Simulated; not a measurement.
# The cost of calculations on AlBSiH6

AlBSiH6 has 9 atoms, and is taken here as neutral and with spin multiplicity 1. A run at the CCSD(T)/def2-TZVPP level (199 basis functions) needed 35 s, on 2 threads of an Arm Neoverse V1. Every run below took under a minute.

Neighbour distances include: B–Si 2.01 Å, Al–B 2.11 Å, Si–H 1.49 to 1.50 Å, Al–H 1.59 Å. Single points, computed with an electronic-structure code. Settings: def2-TZVPP (199 functions). Each run used 2 threads of an Arm Neoverse V1.

| Method | Energy (hartree) | Correlation energy (hartree) | HOMO–LUMO gap (eV) | Wall time | Notes |
| --- | --- | --- | --- | --- | --- |
| PBE-D4 | −559.98131 | – | – | 2.3 s |  |
| r²SCAN-D4 | −560.24621 | – | – | 3.9 s |  |
| B3LYP-D4 | −560.39294 | – | – | 2.7 s |  |
| PBE0-D4 | −560.04681 | – | 4.55 | 3.0 s |  |
| ωB97M-V | −560.24932 | – | – | 11 s |  |
| CCSD(T) | −559.36245 | −0.37530 | – | 35 s | 11 frozen orbitals |

On like hardware and at like settings, r²SCAN-D4 took about 1.7 times as long as PBE-D4, ωB97M-V about 4.5 times and CCSD(T) about 15 times.

Neighbour distances at the start include: B–Si 1.97 Å, Al–B 2.09 Å, Si–H 1.47 to 1.48 Å, Al–H 1.57 Å. Geometry optimisations, run with an electronic-structure code.

| Method | Basis | Energy (hartree) | Dipole (D) | Wall time | Hardware |
| --- | --- | --- | --- | --- | --- |
| r²SCAN-D4 | def2-SVP (80 functions) | −560.03254 | 0.53 | 56 s | 2 threads, Intel Xeon Platinum 8259CL (Cascade Lake) |
| PBE0-D4 | def2-TZVP (141 functions) | −560.04583 | 0.53 | 57 s | 2 threads, Arm Neoverse V1 |

No cost ratio is given, since the runs differ in hardware and settings.

The CCSD(T)/def2-TZVPP run was launched with `dft run in.yaml --threads 2 --pin off --events-out ev --progress --plain --max-ram 4352MiB`.

Each time is the wall time of a single run on a host shared with other jobs, which makes it rough. The times of the program are those of a development build of December 2026. Unless noted, its times include a search for a lower state from other starts. Results belong to these settings; their convergence is not shown here.
